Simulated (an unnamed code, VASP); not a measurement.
# Timings for Al2SbP: PBE, HSE06 and more

The system is a crystal of composition Al2SbP. A run at the HSE06 level (8 atoms, 4×2×2 k mesh) needed 71 s in the unnamed code, on 4 threads of an Arm Neoverse V1.

Cell: 8 atoms, space group Pmn2_1, edges of 4.100, 7.137 and 6.728 Å, angles of 90°, 24.61 Å³ per atom. Single points with forces, stress and bands on a path, run with the unnamed code. Settings: no spin polarisation. Hardware for each run: 4 threads of an Arm Neoverse V1.
- PBE (plane waves to 420 eV with PAW; 6×4×4 mesh): 19 s; gap 0.50 eV, pressure 1.2 GPa, largest force 0.066 eV/Å
- r²SCAN (plane waves to 500 eV with PAW; 6×4×4 mesh): 15 s; gap 0.80 eV, pressure 0.0 GPa, largest force 0.001 eV/Å
- HSE06 (plane waves to 420 eV with PAW; 4×2×2 mesh): 71 s; gap 1.10 eV, pressure −0.2 GPa, largest force 0.044 eV/Å
- PBE0 (plane waves to 420 eV with PAW; 4×2×2 mesh): 72 s; gap 1.77 eV, pressure −0.3 GPa, largest force 0.042 eV/Å

No ratio to PBE is drawn for r²SCAN, HSE06 or PBE0, since the runs differ in settings.

Starting cell: 8 atoms, space group Pmn2_1, edges of 4.141, 8.313 and 5.824 Å, angles of 90°, 25.06 Å³ per atom. Relaxation of cell and atoms, run with VASP 6.6.1. Settings: plane waves to 550 eV with PAW (Al, P, Sb); a 6×4×4 k mesh; no spin polarisation; r²SCAN with 1 MPI rank on an AMD EPYC (Zen 5). Result: relaxed volume 24.59 Å³/atom, gap 0.75 eV.

r²SCAN includes a first relaxation with PBE.

The HSE06 run was launched with `dft run input.yaml --threads 4 --pin off --max-ram 6451MiB --backend cpu --events-out ev --progress --plain --runs-dir out`.

Times are wall-clock times, each measured once on a shared host, where other jobs can slow it. The times of the unnamed code are those of a development build of December 2026. Gaps are read on the k mesh, which can miss the band edges. The results hold for the settings shown, and need not be converged.
